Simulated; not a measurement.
NaSi18N24 at 2 levels of theory: results, times and hardware

The system is a supercell of composition NaSi18N24 with a charge of +1 per cell. A run at the HSE06 level (43 atoms, 1×1×1 shifted k mesh) needed 33 s, on 7 threads of an Arm Neoverse V2. Every run below took under a minute.

Cell: 43 atoms, edges of 7.625, 7.625 and 8.731 Å, angles of 90°, 90° and 120°, 10.22 Å³ per atom. Single points with forces, populations and analysis of states, run with an electronic-structure code. Settings: a 1×1×1 shifted k mesh; no spin polarisation; symmetry off. Each run used 7 threads of an Arm Neoverse V2.

Method  Basis        Gap (eV)  Largest force (eV/Å)  Wall time
r²SCAN  PAW, 500 eV  5.94      0.082                 9.6 s
HSE06   PAW, 420 eV  6.79      0.069                 33 s

No ratio is drawn from the two times, since the runs differ in settings.

The HSE06 run was launched with:
    dft run in.yaml --threads 7 --pin off --max-ram 13300MiB --runs-dir r --events-out ev --progress --plain

Each time is the wall time of a single run on a host shared with other jobs, which makes it rough. The times of the program are those of a development build of December 2026. Gaps lie between the cell's highest filled and lowest empty level on the k mesh. The 1×1×1 mesh is coarse, and a denser one would cost more. The results hold for the settings shown, and need not be converged.
